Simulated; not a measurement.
# How long does CCSD(T) take for C5H6S3?

C5H6S3 (SMILES S=C1CCSC(=S)C1) has 14 atoms, and is taken here as neutral and with spin multiplicity 1. A run at the CCSD(T)/def2-SVP level (154 basis functions) took 45 s, on 4 threads of an Arm Neoverse V1. Every run below took under a minute.

Neighbour distances: C–S 1.63 to 1.83 Å, C–C 1.51 to 1.52 Å, C–H 1.10 to 1.11 Å. Single points, run with an electronic-structure code. Each run used 4 threads of an Arm Neoverse V1.

| Method | Basis | Energy (hartree) | Correlation energy (hartree) | Wall time | Notes |
| --- | --- | --- | --- | --- | --- |
| MP2 | def2-TZVPP (365 functions) | −1386.82236 | −1.33304 | 27 s | 20 frozen orbitals |
| CCSD(T) | def2-SVP (154 functions) | −1386.04129 | −1.18038 | 45 s | 20 frozen orbitals |

No cost ratio is given, since the runs differ in settings.

Another geometry was used too. Neighbour distances: C–S 1.62 to 1.83 Å, C–C 1.50 to 1.52 Å, C–H 1.09 to 1.10 Å. Single point, run with an electronic-structure code. Settings: def2-SVP (154 functions); no search from other starts. r²SCAN-D4 took 2.9 s on 4 threads of an Arm Neoverse V1. Result: energy −1387.99267 hartree.

The CCSD(T)/def2-SVP run was launched with `dft run input.yaml --threads 4 --pin off --max-ram 7830MiB --events-out events.jsonl --progress --plain --runs-dir runs`.

Each time is the wall time of a single run on a shared host, where other jobs can slow it. The program was a development build of December 2026, and later builds may differ in speed. Unless noted, its times include a search for a lower state from other starts. Results belong to these settings; their convergence is not shown here.
